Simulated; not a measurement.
# CH4BFSi: results and run times by method

CH4BFSi has 8 atoms, and is taken here as neutral and with spin multiplicity 1. A run at the CCSD(T)/def2-TZVPP level (191 basis functions) took 44 s, on 2 threads of an Arm Neoverse V2. Every run below took under a minute.

Neighbour distances include: Si–F 1.60 Å, Si–C 1.85 Å, B–Si 1.84 Å, C–H 1.09 Å. Single points, computed with an electronic-structure code. Settings: def2-TZVPP (191 functions). Each one ran with 2 threads of an Arm Neoverse V2.

| Method | Energy (hartree) | Correlation energy (hartree) | HOMO–LUMO gap (eV) | Wall time | Notes |
| --- | --- | --- | --- | --- | --- |
| PBE-D4 | −454.38241 | – | – | 1.9 s |  |
| r²SCAN-D4 | −454.61204 | – | – | 3.4 s |  |
| B3LYP-D4 | −454.76213 | – | – | 2.5 s |  |
| PBE0-D4 | −454.42064 | – | 2.63 | 2.4 s |  |
| ωB97M-V | −454.63967 | – | – | 8.0 s |  |
| CCSD(T) | −453.96882 | −0.68825 | – | 44 s | 8 frozen orbitals |

At the same numerical settings on the same kind of machine, r²SCAN-D4 took about 1.8 times as long as PBE-D4, ωB97M-V about 4.2 times and CCSD(T) about 23 times.

The CCSD(T) run was launched with `dft run in.yaml --threads 2 --pin off --events-out ev --progress --plain --max-ram 4352MiB`.

Each time is the wall time of a single run on a host shared with other jobs, which makes it rough. The program was a development build of December 2026, and later builds may differ in speed. Unless noted, its times include a search for a lower state from other starts. Results belong to these settings; their convergence is not shown here.
